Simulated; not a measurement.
C12H14Mo at 5 levels of theory: results, times and hardware

C12H14Mo has 27 atoms, and is taken here with a charge of −1 and with spin multiplicity 2. A run at the B2PLYP/def2-TZVP level (496 basis functions) needed 7.5 s, on one NVIDIA H100 GPU and 2 threads of an AMD EPYC 7R13 (Zen 3), building on an earlier run. Every run below took under a minute.

Neighbour distances: Mo–C 2.25 to 2.34 Å, C–C 1.43 to 1.45 Å, C–H 1.09 to 1.10 Å. Single points, run with an electronic-structure code. Settings: def2-TZVP (496 functions); unrestricted; no search from other starts; density fitting; core potential. Each run used one NVIDIA H100 GPU and 2 threads of an AMD EPYC 7R13 (Zen 3).

Method     Energy (hartree)  Wall time  Notes
PBE-D4     −533.51629        5.0 s      started from an earlier run
r²SCAN-D4  −533.82961        8.0 s      started from an earlier run
PBE0-D4    −533.51028        7.0 s
ωB97M-V    −533.75222        20 s       started from an earlier run
B2PLYP     −533.50196        7.5 s      12 frozen orbitals; started from an earlier run

No ratio to PBE-D4 is drawn for the higher levels, because of different settings or a start from an earlier run. The highest filled level lies above zero in at least one run, where the extra charge is then held only by the finite basis.

The B2PLYP run was launched with:
    dft run in.yaml --threads 2 --pin off --events-out ev --progress --plain --max-ram 22528MiB --backend cuda --devices 0, --max-vram 18GiB

Times are wall-clock times, each measured once on a host shared with other jobs, which makes it rough. Other jobs may have used the GPU too. The program was a development build of December 2026, and later builds may differ in speed. The results hold for the settings shown, and need not be converged.
